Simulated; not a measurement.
# CH4Ge2Si: results and run times by method

CH4Ge2Si has 8 atoms, and is taken here as neutral and with spin multiplicity 1. A run at the r²SCAN-D4/def2-SVP level (116 basis functions) finished in 2.9 s, on 2 threads of an Intel Xeon Platinum 8259CL (Cascade Lake).

Neighbour distances include: Ge–Ge 2.41 Å, Ge–Si 2.38 Å, Ge–C 2.18 to 2.19 Å, Si–C 2.01 Å. Single points, computed with an electronic-structure code. Each one ran with 2 threads of an Intel Xeon Platinum 8259CL (Cascade Lake).

| Method | Basis | Energy (hartree) | HOMO–LUMO gap (eV) | Wall time | Notes |
| --- | --- | --- | --- | --- | --- |
| r²SCAN-D4 | def2-SVP (116 functions) | −4483.23819 | 2.36 | 2.9 s | no search from other starts |
| HF | STO-3G (54 functions) | −4428.67553 | – | 0.65 s |  |

No ratio is drawn from the two times, since the runs differ in settings.

The r²SCAN-D4/def2-SVP run was launched with `dft run input.yaml --threads 2 --pin off --max-ram 4350MiB --events-out events.jsonl --progress --plain --runs-dir runs`.

Each time is the wall time of a single run on a shared host, where other jobs can slow it. The program was a development build of December 2026, and later builds may differ in speed. Unless noted, its times include a search for a lower state from other starts. The results hold for the settings shown, and need not be converged.
